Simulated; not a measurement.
# How long does HSE06 take for In12Ga12N24?

The system is an interface cell of composition In12Ga12N24. A run at the HSE06 level (48 atoms, 3×4×1 k mesh) needed 47 s, on one NVIDIA GB300 GPU and 32 threads of an Arm Neoverse V2.

Cell: 48 atoms, edges of 5.714, 3.537 and 33.970 Å, angles of 90°. Single points with forces, populations and analysis of states, run with an electronic-structure code. Settings: a 3×4×1 k mesh; no spin polarisation. Each run used one NVIDIA GB300 GPU and 32 threads of an Arm Neoverse V2.
- r²SCAN (plane waves to 500 eV with PAW): 4.8 s; gap 0.30 eV, largest force 0.082 eV/Å
- HSE06 (plane waves to 420 eV with PAW): 47 s; gap 0.95 eV, largest force 0.092 eV/Å

No ratio is drawn from the two times, since the runs differ in settings.

The HSE06 run was launched with `dft run in.yaml --threads 32 --pin off --max-ram 171000MiB --runs-dir r --events-out ev --progress --plain --backend cuda --devices 0,`.

Times are wall-clock times, each measured once on a host shared with other jobs, which makes it rough. Other jobs may have used the GPU too. The times of the program are those of a development build of December 2026. Gaps lie between the cell's highest filled and lowest empty level on the k mesh. The results hold for the settings shown, and need not be converged.
